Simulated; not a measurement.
How long does CCSD(T) take for CH9NOSi?

CH9NOSi has 13 atoms, and is taken here as neutral and with spin multiplicity 1. A run at the CCSD(T)/def2-TZVPP level (261 basis functions) needed 2.6 min, on 4 threads of an Arm Neoverse V2. Every run below took under five minutes.

Neighbour distances include: Si–O 1.64 Å, Si–N 1.71 Å, C–O 1.41 Å, Si–H 1.48 to 1.49 Å. No bond of normal length joins CH7NOSi and H2, which come within 2.59 Å. The geometry need not be a minimum. Single points, computed with an electronic-structure code. Hardware for each run: 4 threads of an Arm Neoverse V2.

Method     Basis                       Energy (hartree)  Correlation energy (hartree)  HOMO–LUMO gap (eV)  Wall time  Notes
BLYP-D4    def2-TZVPP (261 functions)  −463.05459        –                             –                   1.9 s
PBE-D4     def2-TZVPP (261 functions)  −462.74266        –                             –                   1.8 s
B97M-V     def2-TZVPP (261 functions)  −462.99807        –                             –                   8.5 s
r²SCAN-D4  def2-TZVPP (261 functions)  −462.98380        –                             –                   3.7 s
HF         STO-3G (33 functions)       −455.80649        –                             –                   0.10 s
B3LYP-D4   def2-TZVPP (261 functions)  −463.15414        –                             –                   2.2 s
PBE0-D4    def2-TZVPP (261 functions)  −462.78685        –                             8.32                2.7 s
ωB97M-V    def2-TZVPP (261 functions)  −462.99876        –                             –                   7.5 s
B2PLYP     def2-TZVPP (261 functions)  −462.85101        –                             –                   5.5 s      8 frozen orbitals
MP2        def2-QZVPP (511 functions)  −462.33887        −0.84452                      –                   23 s       8 frozen orbitals
RPA@PBE    def2-TZVPP (261 functions)  −462.75050        −1.32586                      –                   5.5 s      8 frozen orbitals
CCSD(T)    def2-TZVPP (261 functions)  −462.33676        −0.86114                      –                   2.6 min    8 frozen orbitals

At the same numerical settings on the same kind of machine, B2PLYP/def2-TZVPP took about 3.0 times as long as PBE-D4/def2-TZVPP, RPA@PBE/def2-TZVPP about 3.0 times and CCSD(T)/def2-TZVPP about 85 times. No ratio to PBE-D4/def2-TZVPP is drawn for MP2/def2-QZVPP, since the runs differ in settings.

The CCSD(T)/def2-TZVPP run was launched with:
    dft run in.yaml --threads 4 --pin off --events-out ev --progress --plain --max-ram 9574MiB

Times are wall-clock times, each measured once on a shared host, where other jobs can slow it. The program was a development build of December 2026, and later builds may differ in speed. Unless noted, its times include a search for a lower state from other starts. The results hold for the settings shown, and need not be converged.
